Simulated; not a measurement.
# Timings for LuRh2Sb: PBE and r²SCAN

The system is a crystal of composition LuRh2Sb. A relaxation of cell and atoms at the r²SCAN level (4 atoms, 12×12×12 k mesh) needed 3.6 min, on 1 thread of an Arm Neoverse V1. Every run below took under five minutes.

Starting cell: 4 atoms, space group Fm-3m, edges of 4.670 Å, angles of 60°, 18.01 Å³ per atom. Relaxations of cell and atoms, computed with an electronic-structure code. Settings: a 12×12×12 k mesh; no spin polarisation. Each one ran with 1 thread of an Arm Neoverse V1.
- PBE (plane waves to 420 eV with PAW): 74 s; relaxed volume 17.93 Å³/atom, no gap
- r²SCAN (plane waves to 500 eV with PAW): 3.6 min; relaxed volume 17.47 Å³/atom, no gap

No cost ratio is given, since the runs differ in settings.

The r²SCAN run was launched with `dft run input.yaml --threads 1 --pin off --max-ram 2560MiB --backend cpu --events-out ev --progress --plain --runs-dir out`.

Each time is the wall time of a single run on a host shared with other jobs, which makes it rough. The program was a development build of December 2026, and later builds may differ in speed. The results hold for the settings shown, and need not be converged.
